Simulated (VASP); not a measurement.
# How long does r²SCAN take for OsPbO3?

The system is a crystal of composition OsPbO3. A run at the r²SCAN level (5 atoms, 6×6×6 k mesh) needed 9.1 min in VASP, with 4 MPI ranks on an Intel Xeon 6975P-C (Granite Rapids).

Cell: 5 atoms, space group Pm-3m, edges of 4.025 Å, angles of 90°, 13.05 Å³ per atom. Single point with populations, run with VASP 6.6.1. Settings: plane waves to 660 eV with PAW (O, Os, Pb_d); a 6×6×6 k mesh; spin-polarised; symmetry off. r²SCAN took 9.1 min with 4 MPI ranks on an Intel Xeon 6975P-C (Granite Rapids). Result: no gap, pressure −6.5 GPa.

The time of r²SCAN includes a first step with PBE, which took 1.8 min. A busy host probably lengthened the run of r²SCAN.

Another cell: 10 atoms, space group Pm-3m, edges of 3.946, 3.946 and 7.891 Å, angles of 90°, 12.29 Å³ per atom. Single point with populations and fields on a grid, computed with VASP 6.6.1. Settings: plane waves to 600 eV with PAW (O, Os, Pb_d); a 6×6×3 k mesh; spin-polarised. PBE took 4.3 min with 1 MPI rank on an Intel Xeon Platinum 8488C (Sapphire Rapids). Result: no gap, pressure 10.4 GPa.

Each step of the r²SCAN run was launched with `mpirun -np 4 vasp_std > vasp.out`.

Times are wall-clock times, each measured once on a shared host, where other jobs can slow it. Results belong to these settings; their convergence is not shown here.
